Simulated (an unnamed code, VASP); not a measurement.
# The cost of calculations on CsSi4Sb2

The system is a crystal of composition CsSi4Sb2. A run at the r²SCAN level (7 atoms, 6×6×8 k mesh) needed 17 min in VASP, with 1 MPI rank on an Intel Xeon.

Starting cell: 7 atoms, space group Cmmm, edges of 7.997, 7.997 and 4.762 Å, angles of 90°, 90° and 144.5°, 25.24 Å³ per atom. Relaxation of cell and atoms, computed with the unnamed code. Settings: plane waves to 420 eV with PAW; an 8×8×6 k mesh; no spin polarisation; PBE. Result: relaxed volume 27.21 Å³/atom, no gap.

Another cell: 7 atoms, space group Cmmm, edges of 8.039, 8.039 and 4.740 Å, angles of 90°, 90° and 141.7°, 27.10 Å³ per atom. Single point with forces and stress, computed with VASP 6.6.1. Settings: plane waves to 550 eV with PAW (Cs_sv, Sb, Si); a 6×6×8 k mesh; no spin polarisation. r²SCAN took 17 min with 1 MPI rank on an Intel Xeon. Result: no gap, pressure −0.7 GPa, largest force 0.184 eV/Å.

The time of r²SCAN includes a first step with PBE, which took 5.3 min.

Each step of the r²SCAN run was launched with `mpirun -np 1 vasp_std > vasp.out`.

Each time is the wall time of a single run on a host shared with other jobs, which makes it rough. Results belong to these settings; their convergence is not shown here.
